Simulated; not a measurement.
What PBE and full CI cost for LiBe

LiBe has 2 atoms, and is taken here with a charge of −1 and with spin multiplicity 3, which need not be its ground state. A run at the full CI/aug-cc-pVTZ level (92 basis functions) finished in 4.2 min, on 1 thread of an Arm Neoverse N1.

No bond of normal length joins Li and Be, which come within 2.94 Å. Single points, run with an electronic-structure code. Settings: aug-cc-pVTZ (92 functions). Each one ran with 1 thread of an Arm Neoverse N1.

Method    Energy (hartree)  Correlation energy (hartree)  Wall time  Notes
PBE       −22.12262         –                             24 s       unrestricted
revPBE    −22.18016         –                             22 s       unrestricted
r²SCAN    −22.16082         –                             63 s       unrestricted; also forces
HF        −22.01516         –                             2.6 s      unrestricted
B3LYP     −22.19227         –                             23 s       unrestricted
PBE0      −22.13322         –                             17 s       unrestricted; also forces
ωB97M-V   −22.14800         –                             50 s       unrestricted; also forces
PBE-QIDH  −22.11795         –                             20 s       2 frozen orbitals; unrestricted
RPA@PBE   −22.13525         −0.12767                      46 s       2 frozen orbitals; unrestricted
CCSD(T)   −22.07122         −0.05607                      76 s       2 frozen orbitals; unrestricted; also forces
CCSDT(Q)  −22.07211         −0.05695                      3.5 min    2 frozen orbitals; unrestricted
full CI   −22.07212         –                             4.2 min    2 frozen orbitals; restricted open-shell

No ratio to PBE is drawn for the higher levels, because of different settings or searches for a lower state. The highest filled level lies above zero in at least one run, where the extra charge is then held only by the finite basis. CCSDT(Q) lies 0.89 millihartree below CCSD(T).

The full CI run was launched with:
    dft run in.yaml --threads 1 --pin off --events-out ev --progress --plain --max-ram 2393MiB

Each time is the wall time of a single run on a host shared with other jobs, which makes it rough. The program was a development build of December 2026, and later builds may differ in speed. Unless noted, its times include a search for a lower state from other starts. The results hold for the settings shown, and need not be converged.
